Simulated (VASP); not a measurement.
# How long does r²SCAN take for SrYbO2?

The system is a crystal of composition SrYbO2. A run at the r²SCAN level (4 atoms, 6×6×6 k mesh) took 8.3 min in VASP, with 1 MPI rank on an Intel Xeon 6975P-C (Granite Rapids).

Starting cell: 4 atoms, space group R-3m, edges of 6.165 Å, angles of 33.6°, 15.95 Å³ per atom. Relaxation of cell and atoms, computed with VASP 6.6.1. Settings: plane waves to 600 eV with PAW (O, Sr_sv, Yb); a 6×6×6 k mesh; no spin polarisation. PBEsol+U (U = 7 eV on Yb) took 22 min with 1 MPI rank on an Intel Xeon Platinum 8488C (Sapphire Rapids). Result: relaxed volume 15.09 Å³/atom, gap 0.59 eV.

Another cell: 4 atoms, space group R-3m, edges of 3.608, 3.608 and 6.821 Å, angles of 74.7°, 105.3° and 120°, 18.30 Å³ per atom. Single point with forces and stress, run with VASP 6.6.1. Settings: plane waves to 800 eV with PAW (O, Sr_sv, Yb); a 6×6×6 k mesh; no spin polarisation. r²SCAN took 8.3 min with 1 MPI rank on an Intel Xeon 6975P-C (Granite Rapids). Result: no gap, pressure 6.0 GPa, largest force 2.522 eV/Å.

The forces show that the atoms are well away from equilibrium. The time of r²SCAN includes a first step with PBE, which took 3.1 min.

Each step of the r²SCAN run was launched with `mpirun -np 1 vasp_std > vasp.out`.

Times are wall-clock times, each measured once on a host shared with other jobs, which makes it rough. Gaps are read on the k mesh, which can miss the band edges. The results hold for the settings shown, and need not be converged.
